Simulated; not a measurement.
Timings for C2H7SSb: RPA@HF and CCSD

C2H7SSb has 11 atoms, and is taken here with a charge of −1 and with spin multiplicity 2. A run at the CCSD/def2-mTZVPP level (136 basis functions) took 2.0 min, on 4 threads of an Arm Neoverse V1. Every run below took under five minutes.

Neighbour distances: C–Sb 2.18 Å, C–S 1.79 Å, Sb–H 1.71 to 1.72 Å, C–H 1.09 Å. Single points, run with an electronic-structure code. Settings: unrestricted; core potential. Hardware for each run: 4 threads of an Arm Neoverse V1.

Method  Basis                        Energy (hartree)  Correlation energy (hartree)  Wall time  Notes
RPA@HF  def2-TZVP (191 functions)    −717.55497        −1.00944                      9.0 s      11 frozen orbitals
CCSD    def2-mTZVPP (136 functions)  −717.20694        −0.68421                      2.0 min    11 frozen orbitals

No cost ratio is given, since the runs differ in settings.

The CCSD/def2-mTZVPP run was launched with:
    dft run in.yaml --threads 4 --pin off --events-out ev --progress --plain --max-ram 10444MiB

Times are wall-clock times, each measured once on a shared host, where other jobs can slow it. The program was a development build of December 2026, and later builds may differ in speed. Unless noted, its times include a search for a lower state from other starts. The results hold for the settings shown, and need not be converged.
